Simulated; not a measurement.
# How long does r²SCAN take for CH3KO?

CH3KO has 6 atoms, and is taken here as neutral and with spin multiplicity 1. A run at the r²SCAN-D4/def2-SVP level (67 basis functions) took 12 s, on 1 thread of an Intel Xeon at 2.5 GHz (Skylake/Cascade Lake). Every run below took under a minute.

Neighbour distances: C–O 1.44 Å, O–H 0.96 Å, C–H 1.09 to 1.10 Å. No bond of normal length joins CH3O and K, which come within 3.25 Å. Single points, computed with an electronic-structure code. Each one ran with 1 thread of an Intel Xeon at 2.5 GHz (Skylake/Cascade Lake).

| Method | Basis | Energy (hartree) | Wall time | Notes |
| --- | --- | --- | --- | --- |
| r²SCAN-D4 | def2-SVP (67 functions) | −714.69264 | 12 s | no search from other starts |
| HF | STO-3G (26 functions) | −705.89770 | 1.2 s |  |

No cost ratio is given, since the runs differ in settings. A busy host probably lengthened the run of r²SCAN-D4/def2-SVP.

The r²SCAN-D4/def2-SVP run was launched with `dft run input.yaml --threads 1 --pin off --max-ram 2610MiB --events-out events.jsonl --progress --plain --runs-dir runs`.

Each time is the wall time of a single run on a shared host, where other jobs can slow it. The times of the program are those of a development build of December 2026. Unless noted, its times include a search for a lower state from other starts. The results hold for the settings shown, and need not be converged.
